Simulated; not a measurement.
# What PBEsol and r²SCAN cost for RbRhI4

The system is a crystal of composition RbRhI4. A relaxation of cell and atoms at the r²SCAN+rVV10 level (6 atoms, 6×6×4 k mesh) needed 4.7 min, on 2 threads of an Arm Neoverse V2. Every run below took under five minutes.

Starting cell: 6 atoms, space group C2/m, edges of 8.904, 8.904 and 9.154 Å, angles of 138.4°, 138.4° and 26.6°, 34.71 Å³ per atom. Relaxation of cell and atoms, run with an electronic-structure code. Further output: fields on a grid. Settings: plane waves to 500 eV with PAW; a 6×6×4 k mesh; no spin polarisation. r²SCAN+rVV10 took 4.7 min on 2 threads of an Arm Neoverse V2. Result: relaxed volume 35.66 Å³/atom, gap 0.50 eV.

Starting cell: 6 atoms, space group C2/m, edges of 8.610, 8.610 and 7.980 Å, angles of 117.5°, 117.5° and 30.7°, 44.27 Å³ per atom. Relaxation of cell and atoms, computed with an electronic-structure code. Settings: plane waves to 420 eV with PAW; a 6×6×4 k mesh; no spin polarisation. PBEsol took 4.5 min on 2 threads of an Arm Neoverse V2. Result: relaxed volume 34.71 Å³/atom, gap 0.20 eV.

The r²SCAN+rVV10 run was launched with `dft run input.yaml --threads 2 --pin off --max-ram 2211MiB --backend cpu --events-out ev --progress --plain --runs-dir out`.

Times are wall-clock times, each measured once on a shared host, where other jobs can slow it. The times of the program are those of a development build of December 2026. Gaps are read on the k mesh, which can miss the band edges. Results belong to these settings; their convergence is not shown here.
